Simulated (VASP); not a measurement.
# Ni16Al16B at 3 levels of theory: results, times and hardware

The system is a supercell of composition Ni16Al16B. A run at the r²SCAN level (33 atoms, 2×2×2 k mesh) finished in 56 min in VASP, with 1 MPI rank on an AMD EPYC (Zen 5).

Cell: 33 atoms, edges of 8.179 Å, angles of 60°, 11.73 Å³ per atom. Single points with forces and stress, run with VASP 6.6.1. Settings: a 2×2×2 k mesh; no spin polarisation.
- PBE (plane waves to 520 eV with PAW (Al, B, Ni); also fields on a grid): 19 min with 1 MPI rank on an Intel Xeon (Emerald Rapids); no gap, pressure 5.2 GPa, largest force 0.080 eV/Å
- PBEsol (plane waves to 520 eV with PAW (Al, B, Ni)): 28 min with 1 MPI rank on an Intel Xeon; no gap, pressure −0.1 GPa, largest force 0.058 eV/Å
- r²SCAN (plane waves to 580 eV with PAW (Al, B, Ni)): 56 min with 1 MPI rank on an AMD EPYC (Zen 5); no gap, pressure −0.5 GPa, largest force 0.077 eV/Å

No ratio to PBE is drawn for r²SCAN, since the runs differ in hardware and settings. The time of r²SCAN includes a first step with PBE, which took 22 min.

Each step of the r²SCAN run was launched with `mpirun -np 1 vasp_std > vasp.out`.

Each time is the wall time of a single run on a shared host, where other jobs can slow it. The 2×2×2 mesh is coarse, and a denser one would cost more. The results hold for the settings shown, and need not be converged.
